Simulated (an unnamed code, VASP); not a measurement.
# HfGaTe at 2 levels of theory: results, times and hardware

The system is a crystal of composition HfGaTe. A relaxation of cell and atoms at the r²SCAN level (6 atoms, 5×5×2 k mesh) needed 54 min in VASP, with 1 MPI rank on an Intel Xeon.

Starting cell: 6 atoms, space group P4/nmm, edges of 3.749, 3.749 and 9.939 Å, angles of 90°, 23.28 Å³ per atom. Relaxation of cell and atoms, computed with VASP 6.6.1. Settings: plane waves to 550 eV with PAW (Ga_d, Hf_pv, Te); a 5×5×2 k mesh; no spin polarisation. r²SCAN took 54 min with 1 MPI rank on an Intel Xeon. Result: relaxed volume 23.59 Å³/atom, no gap.

The time of r²SCAN includes a first relaxation with PBE, which took 8.7 min.

Another cell: 6 atoms, space group P4/nmm, edges of 3.685, 3.685 and 9.769 Å, angles of 90°, 22.11 Å³ per atom. Single point with forces and stress, computed with the unnamed code. Settings: plane waves to 420 eV with PAW; a 5×5×2 k mesh; no spin polarisation; PBE. Result: no gap, pressure 5.1 GPa, largest force 1.595 eV/Å.

The forces show that the atoms are well away from equilibrium.

Each step of the r²SCAN run was launched with `mpirun -np 1 vasp_std > vasp.out`.

Each time is the wall time of a single run on a shared host, where other jobs can slow it. The results hold for the settings shown, and need not be converged.
